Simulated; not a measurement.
# What PBE0 and CCSD(T) cost for CFOSi

CFOSi (SMILES [O-]C#[Si]F) has 4 atoms, and is taken here with a charge of −1 and with spin multiplicity 3, which need not be its ground state. A run at the CCSD(T)/def2-TZVPPD level (165 basis functions) took 2.2 min, on 2 threads of an AMD EPYC (Zen 3). Every run below took under five minutes.

Neighbour distances: Si–F 1.73 Å, Si–C 1.90 Å, C–O 1.21 Å. Single points, run with an electronic-structure code. Settings: unrestricted. Each run used 2 threads of an AMD EPYC (Zen 3).

| Method | Basis | Energy (hartree) | Correlation energy (hartree) | Wall time | Notes |
| --- | --- | --- | --- | --- | --- |
| PBE0 | def2-TZVPD (160 functions) | −502.44377 | – | 12 s | also forces |
| CCSD(T) | def2-TZVPPD (165 functions) | −501.97797 | −0.76634 | 2.2 min | 8 frozen orbitals |

No cost ratio is given, since the runs differ in settings. The highest filled level lies above zero in at least one run, where the extra charge is then held only by the finite basis.

The CCSD(T)/def2-TZVPPD run was launched with `dft run input.yaml --threads 2 --pin off --max-ram 4350MiB --events-out events.jsonl --progress --plain --runs-dir runs`.

Times are wall-clock times, each measured once on a shared host, where other jobs can slow it. The program was a development build of December 2026, and later builds may differ in speed. Unless noted, its times include a search for a lower state from other starts. The results hold for the settings shown, and need not be converged.
